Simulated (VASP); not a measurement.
# The cost of calculations on CrIn2N2

The system is a crystal of composition CrIn2N2. A run at the r²SCAN level (5 atoms, 12×12×4 k mesh) took 41 min in VASP, with 1 MPI rank on an AMD EPYC (Zen 5).

Cell: 5 atoms, space group P-3m1, edges of 3.097, 3.097 and 9.001 Å, angles of 90°, 90° and 120°, 14.95 Å³ per atom. Single points with forces, stress and populations, run with VASP 6.6.1. Settings: a 12×12×4 k mesh; spin-polarised.
- PBE (plane waves to 600 eV with PAW (Cr_pv, In_d, N)): 17 min with 1 MPI rank on an Intel Xeon; no gap, pressure 0.1 GPa, largest force 0.032 eV/Å, net moment 2.00 μB
- r²SCAN (plane waves to 660 eV with PAW (Cr_pv, In_d, N)): 41 min with 1 MPI rank on an AMD EPYC (Zen 5); no gap, pressure −2.2 GPa, largest force 0.478 eV/Å, net moment 2.04 μB

No cost ratio is given, since the runs differ in hardware and settings. The time of r²SCAN includes a first step with PBE, which took 12 min.

Each step of the r²SCAN run was launched with `mpirun -np 1 vasp_std > vasp.out`.

Times are wall-clock times, each measured once on a shared host, where other jobs can slow it. Results belong to these settings; their convergence is not shown here.
